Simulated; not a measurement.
The cost of calculations on GeSi2H

GeSi2H has 4 atoms, and is taken here as neutral and with spin multiplicity 4, which need not be its ground state. A run at the CCSDT(Q)/cc-pVDZ level (68 basis functions) finished in 2.5 min, on 1 thread of an Arm Neoverse V1.

Neighbour distances: Ge–Si 2.39 to 2.43 Å, Si–Si 2.14 Å, Si–H 1.49 Å. Single points, computed with an electronic-structure code. Settings: cc-pVDZ (68 functions). Each run used 1 thread of an Arm Neoverse V1.

Method    Energy (hartree)  Correlation energy (hartree)  Dipole (D)  Wall time  Notes
PBE       −2655.80814       –                             –           16 s       unrestricted
B97M-V    −2655.87079       –                             –           62 s       unrestricted
r²SCAN    −2656.34813       –                             1.05        51 s       unrestricted; also forces
HF        −2653.64297       –                             –           9.0 s      unrestricted
B3LYP     −2656.48518       –                             –           18 s       unrestricted
PBE0      −2655.90955       –                             1.05        12 s       unrestricted; also forces
r²SCAN0   −2656.32082       –                             –           23 s       unrestricted
B2PLYP    −2655.73536       –                             –           10 s       24 frozen orbitals; unrestricted
MP2       −2653.87987       −0.23690                      –           17 s       19 frozen orbitals; unrestricted; also forces
RPA@PBE   −2654.03633       −0.43206                      –           26 s       24 frozen orbitals; unrestricted
CCSD(T)   −2653.92143       −0.29050                      –           72 s       24 frozen orbitals; restricted open-shell; also forces
CCSDT(Q)  −2653.92459       −0.29366                      –           2.5 min    24 frozen orbitals; restricted open-shell

No ratio to PBE is drawn for the higher levels, because of different settings or searches for a lower state. ⟨S²⟩ of the unrestricted determinant reaches 4.07, against 3.75 for a pure spin state. CCSDT(Q) lies 3.16 millihartree below CCSD(T).

The CCSDT(Q) run was launched with:
    dft run in.yaml --threads 1 --pin off --events-out ev --progress --plain --max-ram 2393MiB

Times are wall-clock times, each measured once on a host shared with other jobs, which makes it rough. The times of the program are those of a development build of December 2026. Unless noted, its times include a search for a lower state from other starts. The results hold for the settings shown, and need not be converged.
